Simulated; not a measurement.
# Timings for C8H12AuN4: PBE, RPA@PBE and more

C8H12AuN4 has 25 atoms, and is taken here with a charge of +1 and with spin multiplicity 1. A run at the RPA@PBE/def2-SVP level (260 basis functions) needed 19 s, on 6 threads of an Intel Xeon at 2.5 GHz, building on an earlier run.

Neighbour distances: Au–N 1.97 Å, C–N 1.17 Å, C–C 1.45 to 1.46 Å, C–H 1.11 Å. No bond of normal length joins C4H6AuN2, C2H3N and C2H3N, which come within 2.73 Å. Single points, run with an electronic-structure code. Settings: no search from other starts; core potential; started from an earlier run. Each run used 6 threads of an Intel Xeon at 2.5 GHz.

| Method | Basis | Energy (hartree) | Correlation energy (hartree) | HOMO–LUMO gap (eV) | Wall time | Notes |
| --- | --- | --- | --- | --- | --- | --- |
| PBE-D4 | def2-SVP (260 functions) | −665.60256 | – | 4.34 | 6.0 s |  |
| r²SCAN-D4 | def2-TZVP (484 functions) | −666.55609 | – | 4.78 | 23 s | also forces |
| HF | def2-TZVP (484 functions) | −662.54838 | – | 12.96 | 28 s |  |
| PBE0-D4 | def2-SVP (260 functions) | −665.57775 | – | 6.57 | 11 s |  |
| MP2 | def2-SVP (260 functions) | −664.02291 | −2.07920 | – | 12 s | 12 frozen orbitals |
| RPA@PBE | def2-SVP (260 functions) | −664.95863 | −3.13883 | – | 19 s | 12 frozen orbitals |

No ratio to PBE-D4/def2-SVP is drawn for the higher levels, because of different settings or a start from an earlier run.

The RPA@PBE/def2-SVP run was launched with `dft run in.yaml --threads 6 --pin off --events-out ev --progress --plain --max-ram 7833MiB`.

Times are wall-clock times, each measured once on a host shared with other jobs, which makes it rough. The times of the program are those of a development build of December 2026. The results hold for the settings shown, and need not be converged.
